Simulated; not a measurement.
# The cost of calculations on NaYbTe2

The system is a crystal of composition NaYbTe2. A run at the r²SCAN+U level (8 atoms, 5×5×5 k mesh) finished in 73 s, on 8 threads of an Arm Neoverse V1.

Starting cell: 4 atoms, space group R-3m, edges of 7.804 Å, angles of 33.7°, 32.58 Å³ per atom. Relaxation at fixed volume, computed with an electronic-structure code. Further output: populations. Settings: plane waves to 420 eV with PAW; an 8×8×8 k mesh; spin-polarised; started from an earlier run. PBE+U (U = 6 eV on Yb) took 1.8 min on 2 threads of an Arm Neoverse V2. Result: no gap.

Another cell: 8 atoms, space group R-3m, edges of 8.333, 16.082 and 16.666 Å, angles of 15.2°, 30.4° and 26.7°, 32.91 Å³ per atom. Single point with forces, stress and populations, run with an electronic-structure code. Settings: plane waves to 500 eV with PAW; a 5×5×5 k mesh; spin-polarised. r²SCAN+U (U = 2 eV on Yb) took 73 s on 8 threads of an Arm Neoverse V1. Result: no gap, pressure 1.5 GPa, largest force 1.091 eV/Å.

The forces show that the atoms are well away from equilibrium.

The r²SCAN+U run was launched with `dft run input.yaml --threads 8 --pin off --max-ram 12288MiB --backend cpu --events-out ev --progress --plain --runs-dir out`.

Times are wall-clock times, each measured once on a shared host, where other jobs can slow it. The times of the program are those of a development build of December 2026. Some runs may not have reached the lowest state. The results hold for the settings shown, and need not be converged.
